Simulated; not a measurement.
# LiSiHOF: results and run times by method

LiSiHOF has 5 atoms, and is taken here with a charge of +1 and with spin multiplicity 1. A run at the CCSD(T)/def2-TZVPP level (137 basis functions) took 10 s, on 1 thread of an Intel Xeon 6975P-C (Granite Rapids). Every run below took under a minute.

Neighbour distances include: Si–F 1.72 Å, Si–O 1.74 Å, Li–Si 2.77 Å, Li–F 1.89 Å. Single points, run with an electronic-structure code. Hardware for each run: 1 thread of an Intel Xeon 6975P-C (Granite Rapids).
- PBE0 (def2-TZVPD, 149 functions; also forces): 2.6 s; energy −472.35379 hartree, HOMO–LUMO gap 6.36 eV
- CCSD(T) (def2-TZVPP, 137 functions; 7 frozen orbitals): 10 s; energy −471.94109 hartree, correlation energy −0.65848 hartree

No cost ratio is given, since the runs differ in settings.

Another geometry was used too. Neighbour distances include: Si–F 1.65 Å, Si–O 1.64 Å, Li–Si 2.65 Å, Li–F 1.81 Å. Single point, run with an electronic-structure code. Settings: def2-SVP (60 functions); no search from other starts. r²SCAN-D4 took 3.9 s on 1 thread of an AMD EPYC (Zen 3). Result: energy −472.23055 hartree.

The CCSD(T)/def2-TZVPP run was launched with `dft run input.yaml --threads 1 --pin off --max-ram 2610MiB --events-out events.jsonl --progress --plain --runs-dir runs`.

Each time is the wall time of a single run on a host shared with other jobs, which makes it rough. The program was a development build of December 2026, and later builds may differ in speed. Unless noted, its times include a search for a lower state from other starts. The results hold for the settings shown, and need not be converged.
